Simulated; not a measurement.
# What PBE and HSE06 cost for Si7AsO16

The system is a supercell of composition Si7AsO16 with a charge of +1 per cell. A run at the HSE06 level (24 atoms, 1×1×1 shifted k mesh) finished in 19 s, on 8 threads of an Arm Neoverse N1, building on an earlier run. Every run below took under a minute.

Cell: 24 atoms, edges of 8.726, 8.726 and 7.186 Å, angles of 65.7°, 65.7° and 48.6°, 15.27 Å³ per atom. Single points with forces, run with an electronic-structure code. Settings: a 1×1×1 shifted k mesh; no spin polarisation. Each one ran with 8 threads of an Arm Neoverse N1.

| Method | Basis | Gap (eV) | Largest force (eV/Å) | Wall time | Notes |
| --- | --- | --- | --- | --- | --- |
| PBE | PAW (an earlier set), 550 eV | 4.30 | 0.011 | 3.6 s |  |
| r²SCAN | PAW (an earlier set), 500 eV | 4.99 | 0.552 | 4.9 s |  |
| HSE06 | PAW (an earlier set), 420 eV | 6.32 | 0.749 | 19 s | started from an earlier run; also populations and analysis of states |

No ratio to PBE is drawn for r²SCAN or HSE06, since the runs differ in settings.

The HSE06 run was launched with `dft run input.yaml --threads 8 --pin off --max-ram 19783MiB --backend cpu --events-out ev --progress --plain --runs-dir out`.

Each time is the wall time of a single run on a shared host, where other jobs can slow it. The times of the program are those of a development build of December 2026. Gaps lie between the cell's highest filled and lowest empty level on the k mesh. The 1×1×1 mesh is coarse, and a denser one would cost more. Results belong to these settings; their convergence is not shown here.
